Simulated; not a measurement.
# The cost of calculations on PtBr2

The system is a periodic cell of composition PtBr2. A run at the r²SCAN level (6 atoms, 6×4×4 k mesh) finished in 81 s, on 1 thread of an Intel Xeon at 2.7 GHz, building on an earlier run. Every run below took under five minutes.

Cell: 6 atoms, space group P-1, edges of 5.624, 6.901 and 7.022 Å, angles of 81.9°, 70.7° and 76.1°, 41.51 Å³ per atom. Single points with analysis of states, run with an electronic-structure code. Settings: a 6×4×4 k mesh; no spin polarisation; started from an earlier run. Each one ran with 1 thread of an Intel Xeon at 2.7 GHz.

| Method | Basis | Gap (eV) | Wall time |
| --- | --- | --- | --- |
| PBE | PAW, 420 eV | 1.06 | 45 s |
| r²SCAN | PAW, 500 eV | 1.37 | 81 s |

No ratio is drawn from the two times, since the runs differ in settings.

The r²SCAN run was launched with `dft run input.yaml --threads 1 --pin off --max-ram 2560MiB --backend cpu --events-out ev --progress --plain --runs-dir out`.

Each time is the wall time of a single run on a host shared with other jobs, which makes it rough. The times of the program are those of a development build of December 2026. Gaps are read on the k mesh, which can miss the band edges. Results belong to these settings; their convergence is not shown here.
